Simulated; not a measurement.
# The cost of calculations on C3H21GaSi9

C3H21GaSi9 has 34 atoms, and is taken here as neutral and with spin multiplicity 1. A run at the CCSD(T)/def2-SVP level (279 basis functions) finished in 8.5 s, on one NVIDIA H100 GPU and 11 threads of an AMD EPYC 7R13 (Zen 3).

Neighbour distances include: Ga–Si 2.41 Å, Ga–C 1.97 Å, Si–Si 2.35 to 2.38 Å, Si–C 1.90 Å. Single points, run with an electronic-structure code. Each run used one NVIDIA H100 GPU and 11 threads of an AMD EPYC 7R13 (Zen 3).

| Method | Basis | Energy (hartree) | Dipole (D) | Wall time | Notes |
| --- | --- | --- | --- | --- | --- |
| LDA | def2-TZVPP | −4642.82947 | 2.48 | 3.7 s | also forces |
| PBE-D4 | def2-TZVPP | −4655.72265 | 2.54 | 3.7 s | also forces |
| B97M-V | def2-TZVPP | −4656.47294 | 2.73 | 5.8 s | also forces |
| r²SCAN-D4 | def2-TZVPP | −4657.18166 | 2.48 | 4.5 s | also forces |
| B3LYP-D4 | def2-TZVPP | −4657.79572 | 2.37 | 4.8 s | also forces |
| PBE0-D4 | def2-TZVPP | −4656.04537 | 2.44 | 4.8 s | also forces |
| ωB97M-V | def2-TZVPP | −4657.07767 | 2.38 | 7.3 s | also forces |
| B2PLYP | def2-TZVPP | −4655.82406 | – | 6.0 s |  |
| MP2 | def2-TZVPP | −4651.37665 | – | 4.5 s |  |
| CCSD(T) | def2-SVP (279 functions) | −4650.01177 | – | 8.5 s |  |

No ratio to PBE-D4/def2-TZVPP is drawn for the higher levels, because of different settings or a GPU on a shared host.

Each time is the wall time of a single run on a shared host, where other jobs can slow it. Other jobs may have used the GPU too. The times of the program are those of a development build of December 2026. Unless noted, its times include a search for a lower state from other starts. Results belong to these settings; their convergence is not shown here.
